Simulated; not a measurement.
# C2H9SSi at 2 levels of theory: results, times and hardware

C2H9SSi has 13 atoms, and is taken here with a charge of +1 and with spin multiplicity 1. A run at the r²SCAN-D4/def2-SVP level (109 basis functions) took 3.9 s, on 1 thread of an Arm Neoverse V1. Every run below took under ten seconds.

Neighbour distances: C–S 1.82 to 1.86 Å, S–H 1.35 Å, Si–H 1.47 to 1.48 Å, C–H 1.08 to 1.09 Å. No bond of normal length joins C2H7S and SiH2, which come within 2.90 Å. Single points, computed with an electronic-structure code. Each run used 1 thread of an Arm Neoverse V1.
- r²SCAN-D4 (def2-SVP, 109 functions; no search from other starts): 3.9 s; energy −768.54730 hartree
- HF (STO-3G, 37 functions): 0.26 s; energy −758.52772 hartree

No ratio is drawn from the two times, since the runs differ in settings.

The r²SCAN-D4/def2-SVP run was launched with `dft run input.yaml --threads 1 --pin off --max-ram 2610MiB --events-out events.jsonl --progress --plain --runs-dir runs`.

Each time is the wall time of a single run on a host shared with other jobs, which makes it rough. The times of the program are those of a development build of December 2026. Unless noted, its times include a search for a lower state from other starts. The results hold for the settings shown, and need not be converged.
